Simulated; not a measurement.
# How long does CCSD(T) take for C4H3N?

C4H3N has 8 atoms, and is taken here as neutral and with spin multiplicity 1. A run at the CCSD(T)/def2-TZVPP level (197 basis functions) took 78 s, on 2 threads of an Intel Xeon Platinum 8259CL (Cascade Lake). Every run below took under five minutes.

Neighbour distances: C–N 1.16 to 1.28 Å, C–C 1.26 to 1.44 Å, C–H 1.09 Å. Single points, computed with an electronic-structure code. Settings: def2-TZVPP (197 functions). Hardware for each run: 2 threads of an Intel Xeon Platinum 8259CL (Cascade Lake).

| Method | Energy (hartree) | Correlation energy (hartree) | HOMO–LUMO gap (eV) | Wall time | Notes |
| --- | --- | --- | --- | --- | --- |
| PBE-D4 | −208.61616 | – | – | 2.7 s |  |
| r²SCAN-D4 | −208.74503 | – | – | 4.4 s |  |
| B3LYP-D4 | −208.88180 | – | – | 3.4 s |  |
| PBE0-D4 | −208.61253 | – | 5.49 | 3.8 s |  |
| ωB97M-V | −208.78084 | – | – | 9.0 s |  |
| CCSD(T) | −208.41168 | −0.86984 | – | 78 s | 5 frozen orbitals |

At the same numerical settings on the same kind of machine, r²SCAN-D4 took about 1.7 times as long as PBE-D4, ωB97M-V about 3.4 times and CCSD(T) about 29 times.

The CCSD(T) run was launched with `dft run in.yaml --threads 2 --pin off --events-out ev --progress --plain --max-ram 4352MiB`.

Each time is the wall time of a single run on a shared host, where other jobs can slow it. The times of the program are those of a development build of December 2026. Unless noted, its times include a search for a lower state from other starts. The results hold for the settings shown, and need not be converged.
